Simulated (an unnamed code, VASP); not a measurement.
Cs2PbH4: results and run times by method

The system is a crystal of composition Cs2PbH4. A relaxation of cell and atoms at the r²SCAN+rVV10 level (7 atoms, 8×8×8 k mesh) finished in 5.5 min in the unnamed code, on 4 threads of an Intel Xeon Platinum 8488C (Sapphire Rapids).

Starting cell: 7 atoms, space group Immm, edges of 10.277 Å, angles of 157.5°, 160.8° and 29.7°, 19.43 Å³ per atom. Relaxation of cell and atoms, computed with the unnamed code. Settings: plane waves to 500 eV with PAW; an 8×8×8 k mesh; no spin polarisation. r²SCAN+rVV10 took 5.5 min on 4 threads of an Intel Xeon Platinum 8488C (Sapphire Rapids). Result: relaxed volume 21.89 Å³/atom, no gap.

The cell is the same as at the start above. Single point with forces and stress, computed with VASP 6.6.1. Settings: plane waves to 520 eV with PAW (Cs_sv, H, Pb_d); an 8×8×8 k mesh; no spin polarisation; PBEsol. Result: no gap, pressure 0.1 GPa, largest force 0.007 eV/Å.

The r²SCAN+rVV10 run was launched with:
    dft run input.yaml --threads 4 --pin off --max-ram 4608MiB --backend cpu --events-out ev --progress --plain --runs-dir out

Times are wall-clock times, each measured once on a host shared with other jobs, which makes it rough. The times of the unnamed code are those of a development build of December 2026. Results belong to these settings; their convergence is not shown here.
